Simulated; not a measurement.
# How long does HSE06 take for RuAl30O48?

The system is a supercell of composition RuAl30O48 with a charge of −1 per cell. A run at the HSE06 level (79 atoms, 1×1×1 k mesh) finished in 55 s, on one NVIDIA H100 GPU and 4 threads of an AMD EPYC 7R13 (Zen 3), building on an earlier run. Every run below took under a minute.

Cell: 79 atoms, edges of 10.361 Å, angles of 55.3°, 8.87 Å³ per atom. Single points with forces, computed with an electronic-structure code. Settings: a 1×1×1 k mesh; spin-polarised; total moment held. Each one ran with one NVIDIA H100 GPU and 4 threads of an AMD EPYC 7R13 (Zen 3).

| Method | Basis | Gap (eV) | Largest force (eV/Å) | Net moment (μB) | Wall time | Notes |
| --- | --- | --- | --- | --- | --- | --- |
| PBE | PAW (an earlier set), 420 eV | 0.42 | 0.010 | 1.00 | 6.3 s | started from an earlier run |
| r²SCAN | PAW (an earlier set), 500 eV | 0.64 | 0.281 | 1.00 | 21 s |  |
| HSE06 | PAW (an earlier set), 420 eV | 1.65 | 0.833 | 1.00 | 55 s | started from an earlier run; also populations, field gradients and analysis of states |

No ratio to PBE is drawn for r²SCAN or HSE06, since the runs differ in settings. From PBE to HSE06 the gap goes from 0.42 to 1.65 eV.

Times are wall-clock times, each measured once on a host shared with other jobs, which makes it rough. Other jobs may have used the GPU too. The times of the program are those of a development build of December 2026. With spin, its times can include a search for a lower state. Gaps lie between the cell's highest filled and lowest empty level on the k mesh. The 1×1×1 mesh is coarse, and a denser one would cost more. Results belong to these settings; their convergence is not shown here.
